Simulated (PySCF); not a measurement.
# Timings for C7H6O: X3LYP and PBE0

C7H6O (SMILES CC#Cc1ccco1) has 14 atoms, and is taken here as neutral and with spin multiplicity 1. A TDDFT calculation at the PBE0/def2-SVPD level (211 basis functions) needed 2.7 min in PySCF, on 1 thread of an Intel Xeon at 2.5 GHz. Every run below took under five minutes.

Neighbour distances: C–O 1.34 to 1.35 Å, C–C 1.20 to 1.44 Å, C–H 1.07 to 1.09 Å. TDDFT calculations with polarisability, run with PySCF 2.14.0 (with in-house routines). Settings: density fitting. Hardware for each run: 1 thread of an Intel Xeon at 2.5 GHz.

| Method | Basis | Lowest singlet excitation (eV) | HOMO–LUMO gap (eV) | Wall time | Notes |
| --- | --- | --- | --- | --- | --- |
| PBE0 | def2-SVPD (211 functions) | 5.10 | 5.61 | 2.7 min | 6 singlets and 2 triplets |
| X3LYP | 3-21G (84 functions) | 5.41 | 5.67 | 26 s | 1 singlet |

No ratio is drawn from the two times, since the runs differ in settings. A busy host probably lengthened the runs of PBE0/def2-SVPD and X3LYP/3-21G.

Times are wall-clock times, each measured once on a shared host, where other jobs can slow it. Results belong to these settings; their convergence is not shown here.
